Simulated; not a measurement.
# Hf27ZnC4H10O54 at 3 levels of theory: results, times and hardware

The system is a slab of composition Hf27ZnC4H10O54. A run at the HSE06-D3(BJ) level (96 atoms, 1×1×1 k mesh) needed 26 s, on one NVIDIA H100 GPU and 4 threads of an AMD EPYC 7R13 (Zen 3). Every run below took under a minute.

Cell: 96 atoms, edges of 10.776, 10.776 and 22.832 Å, angles of 90°, 90° and 60°. Single points, run with an electronic-structure code. Settings: a 1×1×1 k mesh; no spin polarisation. Each one ran with one NVIDIA H100 GPU and 4 threads of an AMD EPYC 7R13 (Zen 3).
- PBE (plane waves to 420 eV with PAW; also forces): 7.8 s; gap 2.93 eV, largest force 0.671 eV/Å
- r²SCAN (plane waves to 500 eV with PAW; also forces): 9.2 s; gap 3.35 eV, largest force 0.819 eV/Å
- HSE06-D3(BJ) (plane waves to 420 eV with PAW): 26 s; gap 4.35 eV

No ratio to PBE is drawn for r²SCAN or HSE06-D3(BJ), since the runs differ in settings. From PBE to HSE06-D3(BJ) the gap goes from 2.93 to 4.35 eV. The forces show that the atoms are well away from equilibrium.

Each time is the wall time of a single run on a host shared with other jobs, which makes it rough. Other jobs may have used the GPU too. The program was a development build of December 2026, and later builds may differ in speed. Gaps lie between the cell's highest filled and lowest empty level on the k mesh. The results hold for the settings shown, and need not be converged.
